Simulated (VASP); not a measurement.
# The cost of calculations on MoBAsTe2

The system is an interface cell of composition MoBAsTe2. A run at the HSE06 level (5 atoms, 6×6×1 k mesh) needed 31 min in VASP, with 1 MPI rank on an AMD EPYC (Zen 5).

Cell: 5 atoms, edges of 3.409, 3.409 and 21.820 Å, angles of 90°, 90° and 120°. Single points with forces and stress, computed with VASP 6.6.1. Settings: plane waves to 420 eV with PAW (As, B, Mo_sv, Te); no spin polarisation.

| Method | k mesh | Gap (eV) | Largest force (eV/Å) | Wall time | Hardware |
| --- | --- | --- | --- | --- | --- |
| PBEsol-D4 | 12×12×1 | 0.25 | 0.028 | 1.9 min | 1 MPI rank, Intel Xeon Platinum 8259CL (Cascade Lake) |
| HSE06 | 6×6×1 | 0.54 | 0.317 | 31 min | 1 MPI rank, AMD EPYC (Zen 5) |

No ratio is drawn from the two times, since the runs differ in hardware and settings. The time of HSE06 includes a first step with PBE, which took 32 s.

Each step of the HSE06 run was launched with `mpirun -np 1 vasp_std > vasp.out`.

Times are wall-clock times, each measured once on a host shared with other jobs, which makes it rough. Gaps lie between the cell's highest filled and lowest empty level on the k mesh. The results hold for the settings shown, and need not be converged.
